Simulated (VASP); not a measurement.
Timings for AlPO4: PBE and HSE06

The system is a crystal of composition AlPO4. A run at the HSE06 level (6 atoms, 4×4×4 k mesh) took 29 min in VASP, with 1 MPI rank on an Intel Xeon Platinum 8559C (Emerald Rapids).

Cell: 6 atoms, space group F-43m, edges of 5.341 Å, angles of 60°, 17.95 Å³ per atom. Single points with forces and stress, run with VASP 6.6.1. Settings: plane waves to 520 eV with PAW (Al, O, P); no spin polarisation.

Method  k mesh  Gap (eV)  Pressure (GPa)  Largest force (eV/Å)  Wall time  Hardware                                                 Notes
PBE     6×6×6   5.32      −0.5            0.102                 52 s       1 MPI rank, Intel Xeon Platinum 8488C (Sapphire Rapids)
HSE06   4×4×4   7.04      −4.5            0.696                 29 min     1 MPI rank, Intel Xeon Platinum 8559C (Emerald Rapids)   also fields on a grid

No cost ratio is given, since the runs differ in hardware and settings. The time of HSE06 includes a first step with PBE, which took 12 s.

Each step of the HSE06 run was launched with:
    mpirun -np 1 vasp_std > vasp.out

Each time is the wall time of a single run on a shared host, where other jobs can slow it. Gaps are read on the k mesh, which can miss the band edges. The results hold for the settings shown, and need not be converged.
